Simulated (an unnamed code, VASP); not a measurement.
# How long does r²SCAN take for Mg?

The system is a crystal of composition Mg. A relaxation of cell and atoms at the r²SCAN level (2 atoms, 6×6×2 k mesh) took 6.1 s in the unnamed code, on 2 threads of an AMD EPYC 7B13 (Zen 3).

Starting cell: 2 atoms, space group P-3m1, edges of 3.118, 3.118 and 15.261 Å, angles of 90°, 90° and 120°, 64.25 Å³ per atom. Relaxation of cell and atoms, run with the unnamed code. Settings: plane waves to 500 eV with PAW; a 6×6×2 k mesh; no spin polarisation. r²SCAN took 6.1 s on 2 threads of an AMD EPYC 7B13 (Zen 3). Result: relaxed volume 61.98 Å³/atom, no gap.

Starting cell: 2 atoms, space group P-3m1, edges of 3.065, 3.065 and 10.147 Å, angles of 90°, 90° and 120°, 41.29 Å³ per atom. Relaxation of cell and atoms, computed with VASP 6.6.1. Settings: plane waves to 600 eV with PAW (Mg); a 12×12×4 k mesh; no spin polarisation; PBE. Result: relaxed volume 40.07 Å³/atom, no gap.

The r²SCAN run was launched with `dft run input.yaml --threads 2 --pin off --max-ram 5120MiB --backend cpu --events-out ev --progress --plain --runs-dir out`.

Each time is the wall time of a single run on a shared host, where other jobs can slow it. The unnamed code was a development build of December 2026, and later builds may differ in speed. Results belong to these settings; their convergence is not shown here.
